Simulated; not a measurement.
Timings for C2H9BGeSi: r²SCAN, CCSD(T) and more

C2H9BGeSi (SMILES [BH2][GeH2][SiH2]C=C) has 14 atoms, and is taken here as neutral and with spin multiplicity 1. A run at the CCSD(T)/def2-SVP level (137 basis functions) needed 12 s, on 2 threads of an Intel Xeon 6975P-C (Granite Rapids).

Neighbour distances include: Ge–Si 2.40 Å, B–Ge 2.04 Å, Si–C 1.87 Å, C–C 1.34 Å. Single points, run with an electronic-structure code. Each one ran with 2 threads of an Intel Xeon 6975P-C (Granite Rapids).

Method   Basis                       Energy (hartree)  Correlation energy (hartree)  Wall time  Notes
MP2      def2-TZVPP (309 functions)  −2470.76669       −0.81319                      7.8 s      17 frozen orbitals
CCSD(T)  def2-SVP (137 functions)    −2470.24672       −0.77428                      12 s       17 frozen orbitals

No cost ratio is given, since the runs differ in settings.

Another geometry was used too. Neighbour distances include: Ge–Si 2.35 Å, B–Ge 1.99 Å, Si–C 1.89 Å, C–C 1.32 Å. Single point, computed with an electronic-structure code. Settings: def2-SVP (137 functions); no search from other starts. r²SCAN-D4 took 1.6 s on 2 threads of an Intel Xeon 6975P-C (Granite Rapids). Result: energy −2472.36903 hartree, HOMO–LUMO gap 4.09 eV.

The CCSD(T)/def2-SVP run was launched with:
    dft run input.yaml --threads 2 --pin off --max-ram 5220MiB --events-out events.jsonl --progress --plain --runs-dir runs

Each time is the wall time of a single run on a shared host, where other jobs can slow it. The times of the program are those of a development build of December 2026. Unless noted, its times include a search for a lower state from other starts. The results hold for the settings shown, and need not be converged.
